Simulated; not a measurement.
# Timings for HfNH5O2Cl2: BLYP and B3LYP

HfNH5O2Cl2 has 11 atoms, and is taken here as neutral and with spin multiplicity 1. A geometry optimisation at the B3LYP/def2-SVP level (135 basis functions) took 13 s, on 4 threads of an AMD EPYC 9R45 (Zen 5). Every run below took under a minute.

Neighbour distances at the start: Hf–Cl 2.37 to 2.49 Å, Hf–O 1.91 to 1.92 Å, O–H 0.96 Å, N–H 1.02 to 1.04 Å. No bond of normal length joins HfH2O2Cl2 and NH3, which come within 2.57 Å. Geometry optimisation, computed with an electronic-structure code. Settings: def2-SVP (135 functions); core potential. B3LYP took 13 s on 4 threads of an AMD EPYC 9R45 (Zen 5). Result: energy −1176.55698 hartree, dipole 6.00 D.

Neighbour distances at the start: Hf–Cl 2.39 Å, Hf–O 1.92 to 2.03 Å, O–H 0.97 to 0.98 Å, N–H 1.03 to 1.04 Å. No bond of normal length joins HfH2O2Cl2 and NH3, which come within 2.21 Å. Geometry optimisation, computed with an electronic-structure code. Settings: def2-SVP (135 functions); core potential. BLYP-D4 took 29 s on 4 threads of an Arm Neoverse V2. Result: energy −1176.45075 hartree, dipole 2.94 D.

The B3LYP run was launched with `dft run input.yaml --threads 4 --pin off --max-ram 5120MiB --backend cpu --events-out ev --progress --plain --runs-dir out`.

Each time is the wall time of a single run on a shared host, where other jobs can slow it. The program was a development build of December 2026, and later builds may differ in speed. Unless noted, its times include a search for a lower state from other starts. The results hold for the settings shown, and need not be converged.
